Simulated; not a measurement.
The cost of calculations on CFGaN

CFGaN has 4 atoms, and is taken here as neutral and with spin multiplicity 2. A run at the MP2/def2-TZVP level (141 basis functions) finished in 12 s, on 1 thread of an Arm Neoverse V1. Every run below took under a minute.

Neighbour distances: Ga–F 1.75 Å, Ga–C 1.97 Å, C–N 1.16 Å. Single points, run with an electronic-structure code. Settings: def2-TZVP (141 functions); unrestricted. Each one ran with 1 thread of an Arm Neoverse V1.

Method  Energy (hartree)  Correlation energy (hartree)  Wall time  Notes
PBE     −2117.13545       –                             4.8 s
r²SCAN  −2117.52523       –                             16 s
HF      −2115.10404       –                             14 s
B3LYP   −2117.67805       –                             7.2 s
MP2     −2115.87894       −0.77488                      12 s       12 frozen orbitals

No ratio to PBE is drawn for r²SCAN, B3LYP or MP2, because of searches for a lower state.

The MP2 run was launched with:
    dft run run.yaml --threads 1 --pin off --max-ram 3480MiB --events-out events.jsonl --progress --plain --runs-dir runs

Times are wall-clock times, each measured once on a shared host, where other jobs can slow it. The program was a development build of December 2026, and later builds may differ in speed. Unless noted, its times include a search for a lower state from other starts. Results belong to these settings; their convergence is not shown here.
